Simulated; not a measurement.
# What BLYP and CCSD(T) cost for ZnSi2NH5

ZnSi2NH5 (SMILES [ZnH][SiH]1N[SiH2]1) has 9 atoms, and is taken here as neutral and with spin multiplicity 1. A run at the CCSD(T)/def2-TZVPP level (249 basis functions) finished in 2.2 min, on 4 threads of an Arm Neoverse V1. Every run below took under five minutes.

Neighbour distances include: Zn–Si 2.37 Å, Si–Si 2.25 Å, Si–N 1.72 to 1.75 Å, Zn–H 1.56 Å. Single points, run with an electronic-structure code. Each run used 4 threads of an Arm Neoverse V1.

| Method | Basis | Energy (hartree) | Correlation energy (hartree) | HOMO–LUMO gap (eV) | Dipole (D) | Wall time | Notes |
| --- | --- | --- | --- | --- | --- | --- | --- |
| BLYP-D4 | def2-TZVPP (249 functions) | −2416.24424 | – | 3.29 | – | 2.5 s |  |
| revPBE-D4 | def2-TZVPP (249 functions) | −2415.93556 | – | 3.37 | – | 2.3 s |  |
| B97M-V | def2-TZVPP (249 functions) | −2415.66054 | – | 3.62 | – | 10 s |  |
| r²SCAN-D4 | def2-TZVPP (249 functions) | −2416.07370 | – | 3.75 | 0.90 | 5.0 s | also forces |
| HSE06-D4 | def2-TZVPP (249 functions) | −2415.59976 | – | 4.30 | – | 4.4 s |  |
| PBE0-D4 | def2-TZVPP (249 functions) | −2415.61798 | – | 5.05 | – | 3.7 s |  |
| ωB97X-V | def2-TZVPP (249 functions) | −2415.88850 | – | 8.96 | – | 9.5 s |  |
| PBE-QIDH | def2-TZVPP (249 functions) | −2415.18136 | – | – | – | 6.5 s | 20 frozen orbitals |
| MP2 | def2-QZVPP (447 functions) | −2414.14049 | −1.02912 | – | – | 21 s | 20 frozen orbitals |
| RPA@PBE | def2-TZVPP (249 functions) | −2414.40710 | −1.44035 | – | – | 5.5 s | 20 frozen orbitals |
| CCSD(T) | def2-TZVPP (249 functions) | −2414.03726 | −0.98769 | – | – | 2.2 min | 20 frozen orbitals |

At the same numerical settings on the same kind of machine, PBE-QIDH/def2-TZVPP took about 2.6 times as long as BLYP-D4/def2-TZVPP, RPA@PBE/def2-TZVPP about 2.2 times and CCSD(T)/def2-TZVPP about 53 times. No ratio to BLYP-D4/def2-TZVPP is drawn for r²SCAN-D4/def2-TZVPP or MP2/def2-QZVPP, since the runs differ in settings.

The CCSD(T)/def2-TZVPP run was launched with `dft run in.yaml --threads 4 --pin off --events-out ev --progress --plain --max-ram 10444MiB`.

Each time is the wall time of a single run on a host shared with other jobs, which makes it rough. The program was a development build of December 2026, and later builds may differ in speed. Unless noted, its times include a search for a lower state from other starts. Results belong to these settings; their convergence is not shown here.
